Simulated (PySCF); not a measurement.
C2H6NS: results and run times by method

C2H6NS (SMILES CC(N)=[SH+]) has 10 atoms, and is taken here with a charge of +1 and with spin multiplicity 1. A run at the PBE0-D3(BJ)/def2-TZVP level (166 basis functions) took 3.7 s in PySCF, on 1 thread of an Intel Xeon Platinum 8581C (Emerald Rapids). Every run below took under a minute.

Neighbour distances include: C–S 1.71 Å, C–N 1.30 Å, C–C 1.48 Å, S–H 1.35 Å. Single points, run with PySCF 2.14.0 (with in-house routines). Settings: def2-TZVP (166 functions); density fitting. Hardware for each run: 1 thread of an Intel Xeon Platinum 8581C (Emerald Rapids).

Method            Energy (hartree)  HOMO–LUMO gap (eV)  Wall time
BLYP-D3(BJ)       −532.54102        4.30                7.8 s
PBE-D3(BJ)        −532.24843        4.32                7.8 s
r²SCAN-D3(BJ)     −532.47967        4.77                12 s
B97-2             −532.56841        6.18                4.1 s
CAM-B3LYP-D3(BJ)  −532.52575        8.94                4.2 s
PBE0-D3(BJ)       −532.29127        6.48                3.7 s

With matching settings and hardware, PBE0-D3(BJ) took about 0.48 times as long as PBE-D3(BJ). A ratio under one can come from fewer iterations or a quieter host. No ratio to PBE-D3(BJ) is drawn for r²SCAN-D3(BJ), since the runs differ in settings.

Each time is the wall time of a single run on a shared host, where other jobs can slow it. Results belong to these settings; their convergence is not shown here.
